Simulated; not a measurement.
# AlO2: results and run times by method

AlO2 has 3 atoms, and is taken here with a charge of +1 and with spin multiplicity 1. A run at the CCSDT(Q)/cc-pVDZ level (46 basis functions) finished in 1.8 min, on 1 thread of an Arm Neoverse V1.

Neighbour distances: Al–O 1.65 Å. Single points, computed with an electronic-structure code. Settings: unrestricted.

| Method | Basis | Energy (hartree) | Correlation energy (hartree) | Wall time | Hardware | Notes |
| --- | --- | --- | --- | --- | --- | --- |
| LDA | cc-pVDZ (46 functions) | −390.26804 | – | 8.0 s | 1 thread, Arm Neoverse V1 |  |
| PBE | cc-pVDZ (46 functions) | −392.12874 | – | 16 s | 1 thread, Arm Neoverse V1 |  |
| r²SCAN | cc-pVDZ (46 functions) | −392.32809 | – | 39 s | 1 thread, Arm Neoverse V1 |  |
| HF | cc-pVDZ (46 functions) | −391.28531 | – | 2.0 s | 1 thread, Arm Neoverse V1 |  |
| B3LYP | cc-pVDZ (46 functions) | −392.44290 | – | 11 s | 1 thread, Arm Neoverse V1 |  |
| PBE0 | cc-pVDZ (46 functions) | −392.15040 | – | 9.5 s | 1 thread, Arm Neoverse V1 |  |
| ωB97M-V | cc-pVDZ (46 functions) | −392.37891 | – | 36 s | 1 thread, Arm Neoverse V1 |  |
| B2PLYP | cc-pVDZ (46 functions) | −392.19148 | – | 12 s | 1 thread, Arm Neoverse V1 | 7 frozen orbitals |
| MP2 | STO-3G (19 functions) | −386.56964 | −0.06900 | 0.61 s | 1 thread, Arm Neoverse V1 | no frozen orbitals |
| RPA@PBE | cc-pVDZ (46 functions) | −391.78988 | −0.55083 | 21 s | 1 thread, Arm Neoverse V1 | 7 frozen orbitals |
| CCSD(T) | cc-pVDZ (46 functions) | −391.63510 | −0.34980 | 14 s | 1 thread, Arm Neoverse V1 | 7 frozen orbitals |
| CCSD(T) | cc-pVTZ (94 functions) | −391.81913 | −0.45067 | 15 s | 1 × NVIDIA H100 + 2 threads, AMD EPYC 7R13 (Zen 3) | 7 frozen orbitals; also forces |
| CCSDT(Q) | cc-pVDZ (46 functions) | −391.63738 | −0.35207 | 1.8 min | 1 thread, Arm Neoverse V1 | 7 frozen orbitals |

No ratio to PBE/cc-pVDZ is drawn for the higher levels, because of different hardware or settings or searches for a lower state. ⟨S²⟩ of the unrestricted determinant reaches 1.04, against 0.00 for a pure spin state. CCSDT(Q)/cc-pVDZ lies 2.28 millihartree below CCSD(T)/cc-pVDZ.

The CCSDT(Q)/cc-pVDZ run was launched with `dft run in.yaml --threads 1 --pin off --events-out ev --progress --plain --max-ram 2393MiB`.

Each time is the wall time of a single run on a host shared with other jobs, which makes it rough. Other jobs may have used the GPU too. The times of the program are those of a development build of December 2026. Unless noted, its times include a search for a lower state from other starts. Results belong to these settings; their convergence is not shown here.
